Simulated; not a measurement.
# The cost of calculations on Zn12S12

Zn12S12 has 24 atoms, and is taken here as neutral and with spin multiplicity 1. A run at the MP2/def2-SVP level (588 basis functions) took 8.0 s, on one NVIDIA H100 GPU and 4 threads of an AMD EPYC 7R13 (Zen 3), building on an earlier run.

Neighbour distances: Zn–Zn 2.91 Å, Zn–S 2.28 to 2.51 Å. Single points, run with an electronic-structure code. Settings: no search from other starts. Hardware for each run: one NVIDIA H100 GPU and 4 threads of an AMD EPYC 7R13 (Zen 3).
- PBE-D4 (def2-TZVP, 1020 functions; density fitting; started from an earlier run): 7.0 s; energy −26127.21226 hartree, HOMO–LUMO gap 2.55 eV
- r²SCAN-D4 (def2-SVP, 588 functions; density fitting; started from an earlier run): 6.0 s; energy −26127.33074 hartree, HOMO–LUMO gap 3.25 eV
- HF (STO-3G, 324 functions): 16 s; energy −25805.53326 hartree, HOMO–LUMO gap 5.13 eV
- PBE0-D4 (def2-TZVP, 1020 functions; density fitting; started from an earlier run): 14 s; energy −26127.82759 hartree, HOMO–LUMO gap 4.37 eV
- MP2 (def2-SVP, 588 functions; 168 frozen orbitals; started from an earlier run): 8.0 s; energy −26105.86235 hartree, correlation energy −5.14846 hartree

No ratio to PBE-D4/def2-TZVP is drawn for r²SCAN-D4/def2-SVP, PBE0-D4/def2-TZVP or MP2/def2-SVP, because of different settings or a start from an earlier run.

The MP2/def2-SVP run was launched with `dft run in.yaml --threads 4 --pin off --events-out ev --progress --plain --max-ram 46080MiB --backend cuda --devices 0, --max-vram 37GiB`.

Times are wall-clock times, each measured once on a host shared with other jobs, which makes it rough. Other jobs may have used the GPU too. The program was a development build of December 2026, and later builds may differ in speed. Results belong to these settings; their convergence is not shown here.
